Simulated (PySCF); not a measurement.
# How long does PBE0 take for C4H4O2?

C4H4O2 (SMILES O=C1C=CC1O) has 10 atoms, and is taken here as neutral and with spin multiplicity 1. An NMR calculation at the PBE0/pcSseg-1 level (122 basis functions) needed 7.2 s in PySCF, on 1 thread of an Arm Neoverse V1. Every run below took under ten seconds.

Neighbour distances: C–O 1.20 to 1.38 Å, C–C 1.35 to 1.57 Å, O–H 0.96 Å, C–H 1.09 to 1.10 Å. NMR calculation, run with PySCF 2.14.0 (with in-house routines). Settings: pcSseg-1 (122 functions); density fitting. PBE0 took 7.2 s on 1 thread of an Arm Neoverse V1. Result: mean C shielding 29.8 ppm, mean H shielding 26.00 ppm, HOMO–LUMO gap 5.55 eV.

The geometry is the same as above. Single point, computed with PySCF 2.14.0 (with in-house routines). Settings: def2-TZVP (210 functions); density fitting; continuum solvent, 1,4-dioxane. ωB97X-D3(BJ) took 8.7 s on 1 thread of an Arm Neoverse V1. Result: energy −305.42977 hartree, HOMO–LUMO gap 10.36 eV, dipole 4.02 D.

Times are wall-clock times, each measured once on a host shared with other jobs, which makes it rough. Results belong to these settings; their convergence is not shown here.
